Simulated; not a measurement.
The cost of calculations on NOF

NOF has 3 atoms, and is taken here as neutral and with spin multiplicity 1. A run at the RPA@PBE/cc-pVTZ level (90 basis functions) took 9.4 s, on 1 thread of an Intel Xeon at 2.5 GHz (Skylake/Cascade Lake). Every run below took under a minute.

Neighbour distances: N–O 1.11 Å. No bond of normal length joins NO and F, which come within 1.62 Å. Single points, run with an electronic-structure code. Settings: cc-pVTZ (90 functions). Each one ran with 1 thread of an Intel Xeon at 2.5 GHz (Skylake/Cascade Lake).

Method           Energy (hartree)  Correlation energy (hartree)  Wall time  Notes
PBE-D3(BJ)-ATM   −229.59297        –                             4.2 s
RPBE-D3(BJ)-ATM  −229.80917        –                             3.0 s
B2PLYP           −229.66676        –                             7.0 s      3 frozen orbitals
RPA@PBE          −229.69872        −1.05064                      9.4 s      3 frozen orbitals

No ratio to PBE-D3(BJ)-ATM is drawn for B2PLYP or RPA@PBE, because of searches for a lower state or possibly different loads on the hosts. A busy host probably lengthened these runs.

Another geometry was used too. Neighbour distances: N–O 1.19 Å. No bond of normal length joins NO and F, which come within 1.71 Å. Single points, computed with an electronic-structure code. Each one ran with 1 thread of an Intel Xeon at 2.5 GHz (Skylake/Cascade Lake).

Method             Basis                       Energy (hartree)  Correlation energy (hartree)  Wall time  Notes
PBEsol-D3(BJ)-ATM  def2-TZVPD (117 functions)  −228.86316        –                             5.7 s
ωB97X              def2-TZVPD (117 functions)  −229.73624        –                             10 s
CCSD(T)            def2-SVP (42 functions)     −228.97792        −0.59880                      2.8 s      3 frozen orbitals

No ratio to PBEsol-D3(BJ)-ATM/def2-TZVPD is drawn for ωB97X/def2-TZVPD or CCSD(T)/def2-SVP, because of different settings or possibly different loads on the hosts. A busy host probably lengthened the runs of PBEsol-D3(BJ)-ATM/def2-TZVPD, ωB97X/def2-TZVPD and CCSD(T)/def2-SVP.

Another geometry was used too. Neighbour distances: N–O 1.14 Å. No bond of normal length joins NO and F, which come within 1.71 Å. Single points, computed with an electronic-structure code. Settings: def2-TZVPD (117 functions). Hardware for each run: 1 thread of an Intel Xeon at 2.5 GHz (Skylake/Cascade Lake).

Method         Energy (hartree)  Wall time
r²SCAN-D3(BJ)  −229.71239        4.2 s
HF             −228.69666        1.1 s

The RPA@PBE/cc-pVTZ run was launched with:
    dft run input.yaml --threads 1 --pin off --max-ram 2610MiB --events-out events.jsonl --progress --plain --runs-dir runs

Times are wall-clock times, each measured once on a shared host, where other jobs can slow it. The program was a development build of December 2026, and later builds may differ in speed. Unless noted, its times include a search for a lower state from other starts. The results hold for the settings shown, and need not be converged.
